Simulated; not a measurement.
# The cost of calculations on C3H3BrN2O

C3H3BrN2O (SMILES Cc1nnc(Br)o1) has 10 atoms, and is taken here as neutral and with spin multiplicity 1. A run at the CCSD(T)/def2-SVP level (131 basis functions) took 29 s, on 4 threads of an Arm Neoverse V1.

Neighbour distances include: C–Br 1.86 Å, C–O 1.36 to 1.37 Å, N–N 1.39 Å, C–N 1.29 Å. Single points, computed with an electronic-structure code. Each run used 4 threads of an Arm Neoverse V1.
- MP2 (def2-TZVPP, 276 functions; 15 frozen orbitals): 7.8 s; energy −2872.97640 hartree, correlation energy −1.37887 hartree
- CCSD(T) (def2-SVP, 131 functions; 15 frozen orbitals): 29 s; energy −2872.12196 hartree, correlation energy −1.19335 hartree

No cost ratio is given, since the runs differ in settings.

Another geometry was used too. Neighbour distances include: C–Br 1.84 Å, C–O 1.35 to 1.36 Å, N–N 1.35 Å, C–N 1.29 Å. Single point, run with an electronic-structure code. Settings: def2-SVP (131 functions); no search from other starts. r²SCAN-D4 took 2.0 s on 4 threads of an Arm Neoverse V1. Result: energy −2874.26519 hartree.

The CCSD(T)/def2-SVP run was launched with `dft run input.yaml --threads 4 --pin off --max-ram 7830MiB --events-out events.jsonl --progress --plain --runs-dir runs`.

Times are wall-clock times, each measured once on a host shared with other jobs, which makes it rough. The times of the program are those of a development build of December 2026. Unless noted, its times include a search for a lower state from other starts. The results hold for the settings shown, and need not be converged.
